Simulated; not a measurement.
# Timings for C7H8O: PBE, CCSD(T) and more

C7H8O has 16 atoms, and is taken here with a charge of +1 and with spin multiplicity 2. A run at the CCSD(T)/def2-TZVPP level (360 basis functions) finished in 2.3 min, on one NVIDIA H100 GPU and 2 threads of an AMD EPYC 7R13 (Zen 3). Every run below took under five minutes.

Neighbour distances: C–O 1.36 Å, C–C 1.38 to 1.49 Å, O–H 0.96 Å, C–H 1.08 to 1.09 Å. Single points, computed with an electronic-structure code. Settings: unrestricted. Each run used one NVIDIA H100 GPU and 2 threads of an AMD EPYC 7R13 (Zen 3).

| Method | Basis | Energy (hartree) | Correlation energy (hartree) | Wall time | Notes |
| --- | --- | --- | --- | --- | --- |
| PBE-D4 | def2-TZVPP (360 functions) | −346.20016 | – | 13 s |  |
| r²SCAN-D4 | def2-TZVPP (360 functions) | −346.43087 | – | 14 s |  |
| B3LYP-D4 | def2-TZVPP (360 functions) | −346.64994 | – | 12 s |  |
| PBE0-D4 | def2-TZVPP (360 functions) | −346.22410 | – | 13 s |  |
| ωB97M-V | def2-TZVPP (360 functions) | −346.47799 | – | 28 s |  |
| B2PLYP | def2-TZVPP (360 functions) | −346.32408 | – | 15 s | 8 frozen orbitals |
| MP2 | def2-QZVPP (696 functions) | −345.86128 | −1.37719 | 17 s | 8 frozen orbitals |
| CCSD(T) | def2-TZVPP (360 functions) | −345.87957 | −1.41021 | 2.3 min | 8 frozen orbitals |

No ratio to PBE-D4/def2-TZVPP is drawn for the higher levels, because of different settings or searches for a lower state. ⟨S²⟩ of the unrestricted determinant reaches 0.97, against 0.75 for a pure spin state.

The CCSD(T)/def2-TZVPP run was launched with `dft run in.yaml --threads 2 --pin off --events-out ev --progress --plain --max-ram 32768MiB --backend cuda --devices 0, --max-vram 18GiB`.

Each time is the wall time of a single run on a shared host, where other jobs can slow it. Other jobs may have used the GPU too. The times of the program are those of a development build of December 2026. Unless noted, its times include a search for a lower state from other starts. The results hold for the settings shown, and need not be converged.
